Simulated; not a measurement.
Sn2H6Se at 9 levels of theory: results, times and hardware

Sn2H6Se has 9 atoms, and is taken here as neutral and with spin multiplicity 1. A run at the CCSD(T)/def2-TZVP level (184 basis functions) finished in 1.8 min, on 4 threads of an Arm Neoverse V2, building on an earlier run. Every run below took under five minutes.

Neighbour distances: Sn–Se 2.55 Å, Sn–H 1.71 to 1.72 Å. Single points, computed with an electronic-structure code. Settings: no search from other starts. Hardware for each run: 4 threads of an Arm Neoverse V2.

Method     Basis                      Energy (hartree)  Correlation energy (hartree)  HOMO–LUMO gap (eV)  Wall time  Notes
LDA        def2-TZVP (184 functions)  −2829.61907       –                             3.74                1.1 s      core potential; started from an earlier run
PBE-D4     def2-TZVP (184 functions)  −2833.39894       –                             3.90                1.9 s      core potential; started from an earlier run
r²SCAN-D4  def2-TZVP (184 functions)  −2833.92395       –                             4.45                3.9 s      core potential; started from an earlier run
HF         STO-3G (78 functions)      −14303.74421      –                             14.79               0.60 s
B3LYP-D4   def2-TZVP (184 functions)  −2833.97801       –                             5.31                2.9 s      core potential; started from an earlier run
HSE06-D4   def2-TZVP (184 functions)  −2833.50294       –                             5.05                3.2 s      core potential; started from an earlier run
ωB97X-V    def2-TZVP (184 functions)  −2833.51962       –                             9.90                8.0 s      core potential; started from an earlier run
RPA@PBE    def2-TZVP (184 functions)  −2831.37920       −1.38452                      –                   4.8 s      17 frozen orbitals; core potential; started from an earlier run
CCSD(T)    def2-TZVP (184 functions)  −2831.03007       −0.97112                      –                   1.8 min    17 frozen orbitals; core potential; started from an earlier run

No ratio to PBE-D4/def2-TZVP is drawn for the higher levels, because of a start from an earlier run.

The CCSD(T)/def2-TZVP run was launched with:
    dft run in.yaml --threads 4 --pin off --events-out ev --progress --plain --max-ram 3916MiB

Times are wall-clock times, each measured once on a shared host, where other jobs can slow it. The program was a development build of December 2026, and later builds may differ in speed. The results hold for the settings shown, and need not be converged.
